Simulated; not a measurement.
# Timings for C2H5FSi2: PBE, CCSD(T) and more

C2H5FSi2 (SMILES F[SiH2]C1=C[SiH2]1) has 10 atoms, and is taken here as neutral and with spin multiplicity 1. A run at the CCSD(T)/def2-TZVPP level (247 basis functions) needed 3.0 min, on 4 threads of an Arm Neoverse N1.

Neighbour distances include: Si–F 1.60 Å, Si–C 1.80 to 1.83 Å, C–C 1.34 Å, Si–H 1.48 Å. Single points, run with an electronic-structure code. Each one ran with 4 threads of an Arm Neoverse N1.

| Method | Basis | Energy (hartree) | Correlation energy (hartree) | HOMO–LUMO gap (eV) | Dipole (D) | Wall time | Notes |
| --- | --- | --- | --- | --- | --- | --- | --- |
| PBE-D4 | def2-TZVPP (247 functions) | −757.63830 | – | 4.06 | 1.59 | 3.9 s | also forces |
| r²SCAN-D4 | def2-TZVPP (247 functions) | −757.99617 | – | 4.46 | 1.64 | 7.5 s | also forces |
| PBE0-D4 | def2-TZVPP (247 functions) | −757.70373 | – | 6.18 | – | 4.7 s |  |
| ωB97M-V | def2-TZVPP (247 functions) | −758.03346 | – | 10.39 | 1.66 | 18 s | also forces |
| ωB97X-V | def2-TZVPP (247 functions) | −757.98734 | – | 10.69 | – | 13 s |  |
| B2PLYP | def2-TZVPP (247 functions) | −757.77208 | – | – | – | 8.5 s | 13 frozen orbitals |
| MP2 | def2-QZVPP (461 functions) | −756.93420 | −0.85885 | – | – | 30 s | 13 frozen orbitals |
| CCSD(T) | def2-TZVPP (247 functions) | −756.91943 | −0.87062 | – | – | 3.0 min | 13 frozen orbitals |

On like hardware and at like settings, r²SCAN-D4/def2-TZVPP took about 1.9 times as long as PBE-D4/def2-TZVPP, and ωB97M-V/def2-TZVPP about 4.7 times. No ratio to PBE-D4/def2-TZVPP is drawn for the other higher levels, since the runs differ in settings.

The CCSD(T)/def2-TZVPP run was launched with `dft run in.yaml --threads 4 --pin off --events-out ev --progress --plain --max-ram 10444MiB`.

Times are wall-clock times, each measured once on a host shared with other jobs, which makes it rough. The times of the program are those of a development build of December 2026. Unless noted, its times include a search for a lower state from other starts. Results belong to these settings; their convergence is not shown here.
